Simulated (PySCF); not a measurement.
# How long does PBE0 take for GeSiAsH7O?

GeSiAsH7O (SMILES [SiH3][O][GeH2][AsH2]) has 11 atoms, and is taken here as neutral and with spin multiplicity 1. An NMR calculation at the PBE0/pcSseg-1 level (158 basis functions) took 39 s in PySCF, on 1 thread of an Arm Neoverse N1. Every run below took under a minute.

Neighbour distances include: Ge–As 2.39 Å, Ge–O 1.77 Å, Si–O 1.62 Å, As–H 1.50 Å. NMR calculations, computed with PySCF 2.14.0 (with in-house routines). Settings: density fitting. Hardware for each run: 1 thread of an Arm Neoverse N1.
- OLYP (pcseg-1, 121 functions): 20 s; mean H shielding 27.26 ppm, HOMO–LUMO gap 5.70 eV
- PBE0 (pcSseg-1, 158 functions; also field gradients and fields on a grid): 39 s; mean H shielding 27.15 ppm, HOMO–LUMO gap 7.72 eV
- ωB97X (pcSseg-1, 158 functions; also field gradients): 47 s; mean H shielding 27.37 ppm, HOMO–LUMO gap 11.97 eV

No ratio to OLYP/pcseg-1 is drawn for PBE0/pcSseg-1 or ωB97X/pcSseg-1, since the runs differ in settings.

Times are wall-clock times, each measured once on a shared host, where other jobs can slow it. The results hold for the settings shown, and need not be converged.
